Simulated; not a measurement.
# The cost of calculations on Al16BiO23

The system is a supercell of composition Al16BiO23 with a charge of −1 per cell. A run at the HSE06 level (40 atoms, 1×1×1 shifted k mesh) took 16 s, on one NVIDIA H100 GPU and 4 threads of an AMD EPYC 7R13 (Zen 3). Every run below took under a minute.

Cell: 40 atoms, edges of 5.139, 10.279 and 10.279 Å, angles of 55.3°, 8.56 Å³ per atom. Single points with forces, populations and analysis of states, computed with an electronic-structure code. Settings: a 1×1×1 shifted k mesh; no spin polarisation; symmetry off.
- r²SCAN (plane waves to 500 eV with PAW): 14 s on 4 threads of an AMD EPYC 7R13 (Zen 3); gap 4.04 eV, largest force 0.245 eV/Å
- HSE06 (plane waves to 420 eV with PAW): 16 s on one NVIDIA H100 GPU and 4 threads of an AMD EPYC 7R13 (Zen 3); gap 4.75 eV, largest force 0.229 eV/Å

No cost ratio is given, since the runs differ in hardware and settings. At one k point in this cell, the results of HSE06 may be off.

The HSE06 run was launched with `dft run in.yaml --threads 4 --pin off --max-ram 42750MiB --runs-dir r --events-out ev --progress --plain --backend cuda --devices 0, --max-vram 37GiB`.

Each time is the wall time of a single run on a host shared with other jobs, which makes it rough. Other jobs may have used the GPU too. The program was a development build of December 2026, and later builds may differ in speed. Gaps lie between the cell's highest filled and lowest empty level on the k mesh. The 1×1×1 mesh is coarse, and a denser one would cost more. Results belong to these settings; their convergence is not shown here.
